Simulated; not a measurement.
Timings for C3H6BCl3O: PBE, CCSD(T) and more

C3H6BCl3O has 14 atoms, and is taken here as neutral and with spin multiplicity 1. A run at the CCSD(T)/def2-SVP level (154 basis functions) needed 8.5 s, on one NVIDIA H100 GPU and 2 threads of an AMD EPYC 7R13 (Zen 3), building on an earlier run.

Neighbour distances include: B–Cl 1.81 to 1.85 Å, C–O 1.25 Å, B–O 1.59 Å, C–C 1.48 to 1.49 Å. Single points, computed with an electronic-structure code. Settings: no search from other starts.

Method      Basis                      Energy (hartree)  Correlation energy (hartree)  HOMO–LUMO gap (eV)  Dipole (D)  Wall time  Hardware                                            Notes
BLYP-D4     def2-TZVP (302 functions)  −1598.79879       –                             2.62                –           8.0 s      1 × NVIDIA H100 + 2 threads, AMD EPYC 7R13 (Zen 3)  started from an earlier run
PBE-D4      def2-TZVP (302 functions)  −1598.03893       –                             2.67                –           10 s       1 × NVIDIA H100 + 2 threads, AMD EPYC 7R13 (Zen 3)  started from an earlier run
r²SCAN-D4   def2-TZVP (302 functions)  −1598.65886       –                             3.18                8.14        10 s       1 × NVIDIA H100 + 2 threads, AMD EPYC 7R13 (Zen 3)  started from an earlier run; also forces
HF          6-31G (96 functions)       −1595.06462       –                             12.34               –           1.2 s      2 threads, AMD EPYC 7R13 (Zen 3)
B3LYP-D4    def2-TZVP (302 functions)  −1598.93888       –                             4.53                –           9.5 s      1 × NVIDIA H100 + 2 threads, AMD EPYC 7R13 (Zen 3)  started from an earlier run
PBE0-D4     def2-TZVP (302 functions)  −1598.16846       –                             5.07                –           9.0 s      1 × NVIDIA H100 + 2 threads, AMD EPYC 7R13 (Zen 3)  started from an earlier run
r²SCAN0-D4  def2-TZVP (302 functions)  −1598.62480       –                             5.40                –           12 s       1 × NVIDIA H100 + 2 threads, AMD EPYC 7R13 (Zen 3)  started from an earlier run
MP2         def2-TZVP (302 functions)  −1596.78376       −1.38793                      –                   –           7.5 s      1 × NVIDIA H100 + 2 threads, AMD EPYC 7R13 (Zen 3)  20 frozen orbitals; started from an earlier run
RPA@PBE     def2-TZVP (302 functions)  −1597.55198       −2.24993                      –                   –           10 s       1 × NVIDIA H100 + 2 threads, AMD EPYC 7R13 (Zen 3)  20 frozen orbitals; started from an earlier run
CCSD(T)     def2-SVP (154 functions)   −1595.88198       −1.19339                      –                   –           8.5 s      1 × NVIDIA H100 + 2 threads, AMD EPYC 7R13 (Zen 3)  20 frozen orbitals; started from an earlier run

No ratio to PBE-D4/def2-TZVP is drawn for the higher levels, because of different settings or a start from an earlier run.

The CCSD(T)/def2-SVP run was launched with:
    dft run in.yaml --threads 2 --pin off --events-out ev --progress --plain --max-ram 32768MiB --backend cuda --devices 0, --max-vram 18GiB

Times are wall-clock times, each measured once on a host shared with other jobs, which makes it rough. Other jobs may have used the GPU too. The program was a development build of December 2026, and later builds may differ in speed. The results hold for the settings shown, and need not be converged.
